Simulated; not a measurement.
# Sn7HO16: results and run times by method

The system is a supercell of composition Sn7HO16 with a charge of −2 per cell. A run at the HSE06 level (24 atoms, 1×1×1 shifted k mesh) finished in 49 s, on 8 threads of an Intel Xeon Platinum 8375C (Ice Lake), building on an earlier run. Every run below took under a minute.

Cell: 24 atoms, edges of 6.827, 6.827 and 6.476 Å, angles of 90°, 12.58 Å³ per atom. Single points with forces, run with an electronic-structure code. Settings: a 1×1×1 shifted k mesh; spin-polarised; total moment held. Hardware for each run: 8 threads of an Intel Xeon Platinum 8375C (Ice Lake).

| Method | Basis | Gap (eV) | Largest force (eV/Å) | Net moment (μB) | Wall time | Notes |
| --- | --- | --- | --- | --- | --- | --- |
| LDA | PAW (an earlier set), 420 eV | 0.31 | 0.733 | 1.00 | 6.3 s |  |
| PBE | PAW (an earlier set), 550 eV | 0.47 | 0.020 | 1.00 | 3.5 s |  |
| r²SCAN | PAW (an earlier set), 500 eV | 0.90 | 0.546 | 1.00 | 7.4 s |  |
| HSE06 | PAW (an earlier set), 420 eV | 2.09 | 0.827 | 1.00 | 49 s | started from an earlier run; also populations, field gradients and analysis of states |

No ratio to PBE is drawn for r²SCAN or HSE06, since the runs differ in settings. From LDA to HSE06 the gap goes from 0.31 to 2.09 eV. At one k point in this cell, the results of HSE06 may be off.

The HSE06 run was launched with `dft run input.yaml --threads 8 --pin off --max-ram 19783MiB --backend cpu --events-out ev --progress --plain --runs-dir out`.

Each time is the wall time of a single run on a shared host, where other jobs can slow it. The program was a development build of December 2026, and later builds may differ in speed. With spin, its times can include a search for a lower state. Gaps lie between the cell's highest filled and lowest empty level on the k mesh. The 1×1×1 mesh is coarse, and a denser one would cost more. The results hold for the settings shown, and need not be converged.
